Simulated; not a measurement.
# What PBE and r²SCAN cost for Li2Rh2H

The system is a crystal of composition Li2Rh2H. A run at the r²SCAN level (5 atoms, 12×12×4 k mesh) took 19 s, on 1 thread of an AMD EPYC 7R43 (Zen 3).

Cell: 5 atoms, space group P-3m1, edges of 2.698, 2.698 and 9.051 Å, angles of 90°, 90° and 120°, 11.41 Å³ per atom. Single points with forces and stress, computed with an electronic-structure code. Settings: a 12×12×4 k mesh; no spin polarisation. Hardware for each run: 1 thread of an AMD EPYC 7R43 (Zen 3).

| Method | Basis | Gap (eV) | Pressure (GPa) | Largest force (eV/Å) | Wall time | Notes |
| --- | --- | --- | --- | --- | --- | --- |
| PBE | PAW, 420 eV | none | 0.0 | 0.004 | 67 s | also bands on a path, DOS, Bader charges, populations and fields on a grid |
| r²SCAN | PAW, 500 eV | none | −2.9 | 0.194 | 19 s |  |

No cost ratio is given, since the runs differ in settings.

The r²SCAN run was launched with `dft run input.yaml --threads 1 --pin off --max-ram 2560MiB --backend cpu --events-out ev --progress --plain --runs-dir out`.

Each time is the wall time of a single run on a shared host, where other jobs can slow it. The program was a development build of December 2026, and later builds may differ in speed. The results hold for the settings shown, and need not be converged.
